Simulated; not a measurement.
# Timings for BSiNH5: PBE, CCSD(T) and more

BSiNH5 has 8 atoms, and is taken here with a charge of +1 and with spin multiplicity 1. A run at the CCSD(T)/def2-TZVPP level (174 basis functions) needed 19 s, on 2 threads of an Arm Neoverse V1. Every run below took under a minute.

Neighbour distances include: Si–N 1.65 Å, B–Si 2.02 Å, Si–H 1.48 Å, N–H 1.01 Å. Single points, run with an electronic-structure code. Settings: def2-TZVPP (174 functions). Hardware for each run: 2 threads of an Arm Neoverse V1.
- PBE-D4: 1.6 s; energy −371.58033 hartree
- r²SCAN-D4: 3.0 s; energy −371.76576 hartree
- B3LYP-D4: 2.1 s; energy −371.88469 hartree
- PBE0-D4: 2.0 s; energy −371.62094 hartree, HOMO–LUMO gap 6.55 eV
- ωB97M-V: 6.5 s; energy −371.78087 hartree
- CCSD(T) (7 frozen orbitals): 19 s; energy −371.21984 hartree, correlation energy −0.45902 hartree

With matching settings and hardware, r²SCAN-D4 took about 1.9 times as long as PBE-D4, ωB97M-V about 4.2 times and CCSD(T) about 12 times.

The CCSD(T) run was launched with `dft run in.yaml --threads 2 --pin off --events-out ev --progress --plain --max-ram 4352MiB`.

Each time is the wall time of a single run on a shared host, where other jobs can slow it. The times of the program are those of a development build of December 2026. Unless noted, its times include a search for a lower state from other starts. The results hold for the settings shown, and need not be converged.
